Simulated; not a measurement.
# What HF and r²SCAN cost for GaAlBSiH4

GaAlBSiH4 has 8 atoms, and is taken here with a charge of +1 and with spin multiplicity 1. A run at the r²SCAN-D4/def2-SVP level (102 basis functions) took 2.2 s, on 2 threads of an Intel Xeon Platinum 8259CL (Cascade Lake).

Neighbour distances include: Al–Si 2.65 Å, B–Si 1.93 Å, Al–B 2.12 Å, Al–H 1.55 to 1.73 Å. No bond of normal length joins AlBSiH4 and Ga, which come within 2.60 Å. Single points, run with an electronic-structure code. Hardware for each run: 2 threads of an Intel Xeon Platinum 8259CL (Cascade Lake).

| Method | Basis | Energy (hartree) | HOMO–LUMO gap (eV) | Wall time | Notes |
| --- | --- | --- | --- | --- | --- |
| r²SCAN-D4 | def2-SVP (102 functions) | −2483.16853 | 1.75 | 2.2 s | no search from other starts |
| HF | STO-3G (45 functions) | −2451.86249 | – | 1.9 s |  |

No cost ratio is given, since the runs differ in settings.

The r²SCAN-D4/def2-SVP run was launched with `dft run input.yaml --threads 2 --pin off --max-ram 4350MiB --events-out events.jsonl --progress --plain --runs-dir runs`.

Each time is the wall time of a single run on a shared host, where other jobs can slow it. The program was a development build of December 2026, and later builds may differ in speed. Unless noted, its times include a search for a lower state from other starts. Results belong to these settings; their convergence is not shown here.
